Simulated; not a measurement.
# What PBE and HSE06 cost for CsBr

The system is a crystal of composition CsBr. A run at the HSE06 level (2 atoms, 4×4×4 k mesh) needed 4.8 min, on 1 thread of an AMD EPYC 9R45 (Zen 5). Every run below took under five minutes.

Cell: 2 atoms, space group I-4m2, edges of 5.759 Å, angles of 118.9°, 118.9° and 91.9°, 68.64 Å³ per atom. Single points with forces, stress, bands on a path, DOS and populations, run with an electronic-structure code. Settings: plane waves to 420 eV with PAW; no spin polarisation. Hardware for each run: 1 thread of an AMD EPYC 9R45 (Zen 5).

| Method | k mesh | Gap (eV) | Pressure (GPa) | Wall time | Notes |
| --- | --- | --- | --- | --- | --- |
| PBE | 6×6×6 | 3.96 | 0.0 | 18 s | also Bader charges and fields on a grid |
| HSE06 | 4×4×4 | 5.02 | −0.1 | 4.8 min |  |

No ratio is drawn from the two times, since the runs differ in settings.

The HSE06 run was launched with `dft run input.yaml --threads 1 --pin off --max-ram 2560MiB --backend cpu --events-out ev --progress --plain --runs-dir out`.

Each time is the wall time of a single run on a shared host, where other jobs can slow it. The program was a development build of December 2026, and later builds may differ in speed. Gaps are read on the k mesh, which can miss the band edges. Results belong to these settings; their convergence is not shown here.
